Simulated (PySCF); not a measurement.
# The cost of calculations on C7H7N2P

C7H7N2P (SMILES Cc1nn2ccccc2p1) has 17 atoms, and is taken here as neutral and with spin multiplicity 1. An NMR calculation at the PBE0/pcSseg-1 level (212 basis functions) finished in 35 s in PySCF, on 1 thread of an Arm Neoverse V2.

Neighbour distances include: C–P 1.75 to 1.78 Å, N–N 1.33 Å, C–N 1.32 to 1.39 Å, C–C 1.36 to 1.50 Å. NMR calculations, computed with PySCF 2.14.0 (with in-house routines). Settings: pcSseg-1 (212 functions); density fitting. Hardware for each run: 1 thread of an Arm Neoverse V2.
- KT2: 43 s; mean C shielding 64.7 ppm, mean H shielding 25.74 ppm, HOMO–LUMO gap 2.99 eV
- PBE0 (also field gradients and a triplet excitation): 35 s; mean C shielding 55.9 ppm, mean H shielding 25.65 ppm, HOMO–LUMO gap 4.59 eV

No cost ratio is given, since the runs differ in settings.

Times are wall-clock times, each measured once on a shared host, where other jobs can slow it. The results hold for the settings shown, and need not be converged.
